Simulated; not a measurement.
# C34H20: results and run times by method

C34H20 has 54 atoms, and is taken here with a charge of +1 and with spin multiplicity 2. A run at the PBE0-D4/def2-TZVP level (1174 basis functions) needed 20 s, on one NVIDIA H100 GPU and 4 threads of an AMD EPYC 7R13 (Zen 3).

Neighbour distances: C–C 1.38 to 1.47 Å, C–H 1.10 Å. Single points, run with an electronic-structure code. Settings: def2-TZVP (1174 functions); unrestricted; no search from other starts; density fitting. Each run used one NVIDIA H100 GPU and 4 threads of an AMD EPYC 7R13 (Zen 3).

| Method | Energy (hartree) | Wall time | Notes |
| --- | --- | --- | --- |
| PBE-D4 | −1306.36814 | 11 s | started from an earlier run |
| r²SCAN-D4 | −1307.23568 | 25 s | started from an earlier run |
| PBE0-D4 | −1306.44882 | 20 s |  |

No ratio to PBE-D4 is drawn for r²SCAN-D4 or PBE0-D4, because of different settings or a start from an earlier run.

The PBE0-D4 run was launched with `dft run in.yaml --threads 4 --pin off --events-out ev --progress --plain --max-ram 46080MiB --backend cuda --devices 0, --max-vram 37GiB`.

Times are wall-clock times, each measured once on a host shared with other jobs, which makes it rough. Other jobs may have used the GPU too. The times of the program are those of a development build of December 2026. Results belong to these settings; their convergence is not shown here.
